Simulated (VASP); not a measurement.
# Timings for Ru4Se8: LDA and r²SCAN

The system is a disordered cell of composition Ru4Se8. A run at the r²SCAN level (12 atoms, 3×4×3 shifted k mesh) finished in 12 min in VASP, with 1 MPI rank on an Intel Xeon Platinum 8375C (Ice Lake).

Cell: 12 atoms, edges of 6.244, 6.593 and 5.539 Å, angles of 90.8°, 104.6° and 82.8°, 18.24 Å³ per atom. Single point with forces and stress, run with VASP 6.6.1. Settings: plane waves to 520 eV with PAW (Ru_pv, Se); a 3×2×3 k mesh; no spin polarisation. LDA took 2.0 min with 1 MPI rank on an Intel Xeon Platinum 8559C (Emerald Rapids). Result: no gap, pressure −3.3 GPa, largest force 3.491 eV/Å.

The forces show that the atoms are well away from equilibrium.

Another structure of this composition: 12 atoms, edges of 6.005, 5.474 and 6.926 Å, angles of 95.8°, 82.6° and 90.5°, 18.72 Å³ per atom. Single point with forces, stress and fields on a grid, computed with VASP 6.6.1. Settings: plane waves to 440 eV with PAW (Ru_pv, Se); a 3×4×3 shifted k mesh; no spin polarisation. r²SCAN took 12 min with 1 MPI rank on an Intel Xeon Platinum 8375C (Ice Lake). Result: no gap, pressure 4.5 GPa, largest force 4.091 eV/Å.

The forces show that the atoms are well away from equilibrium. The time of r²SCAN includes a first step with PBE, which took 3.8 min.

Each step of the r²SCAN run was launched with `mpirun -np 1 vasp_std > vasp.out`.

Times are wall-clock times, each measured once on a shared host, where other jobs can slow it. The 3×2×3 mesh is coarse, and a denser one would cost more. The results hold for the settings shown, and need not be converged.
